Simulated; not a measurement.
InBHOF: results and run times by method

InBHOF has 5 atoms, and is taken here as neutral and with spin multiplicity 1. A run at the CCSD(T)/def2-TZVPP level (157 basis functions) needed 13 s, on 2 threads of an AMD EPYC 9R45 (Zen 5). Every run below took under a minute.

Neighbour distances: In–O 2.08 Å, B–F 1.36 Å, B–O 1.32 Å, B–H 1.20 Å. Single points, computed with an electronic-structure code. Settings: core potential. Each one ran with 2 threads of an AMD EPYC 9R45 (Zen 5).

Method      Basis                       Energy (hartree)  Correlation energy (hartree)  HOMO–LUMO gap (eV)  Dipole (D)  Wall time  Notes
LDA         def2-TZVPP (157 functions)  −389.13409        –                             3.71                –           0.40 s
revPBE-D4   def2-TZVPP (157 functions)  −390.89344        –                             3.73                –           0.60 s
B97M-V      def2-TZVPP (157 functions)  −390.85267        –                             3.88                –           2.4 s
r²SCAN-D4   def2-TZVPP (157 functions)  −390.87556        –                             4.20                3.35        1.4 s      also forces
HSE06-D4    def2-TZVPP (157 functions)  −390.67869        –                             4.77                –           0.90 s
PBE0-D4     def2-TZVPP (157 functions)  −390.68892        –                             5.51                –           0.80 s
r²SCANh-D4  def2-TZVPP (157 functions)  −390.85026        –                             4.87                –           1.2 s
PBE-QIDH    def2-TZVPP (157 functions)  −390.45363        –                             –                   –           1.6 s      7 frozen orbitals
MP2         def2-QZVPP (283 functions)  −390.13032        −1.08598                      –                   –           3.5 s      7 frozen orbitals
RPA@PBE     def2-TZVPP (157 functions)  −390.23096        −1.25235                      –                   –           1.9 s      7 frozen orbitals
CCSD(T)     def2-TZVPP (157 functions)  −389.90801        −0.87412                      –                   –           13 s       7 frozen orbitals

On like hardware and at like settings, PBE-QIDH/def2-TZVPP took about 0.65 times as long as B97M-V/def2-TZVPP, RPA@PBE/def2-TZVPP about 0.79 times and CCSD(T)/def2-TZVPP about 5.2 times. A ratio under one can come from fewer iterations or a quieter host. No ratio to B97M-V/def2-TZVPP is drawn for HSE06-D4/def2-TZVPP, PBE0-D4/def2-TZVPP or MP2/def2-QZVPP, because of different settings or a very short run.

The CCSD(T)/def2-TZVPP run was launched with:
    dft run in.yaml --threads 2 --pin off --events-out ev --progress --plain --max-ram 4352MiB

Each time is the wall time of a single run on a host shared with other jobs, which makes it rough. The program was a development build of December 2026, and later builds may differ in speed. Unless noted, its times include a search for a lower state from other starts. The results hold for the settings shown, and need not be converged.
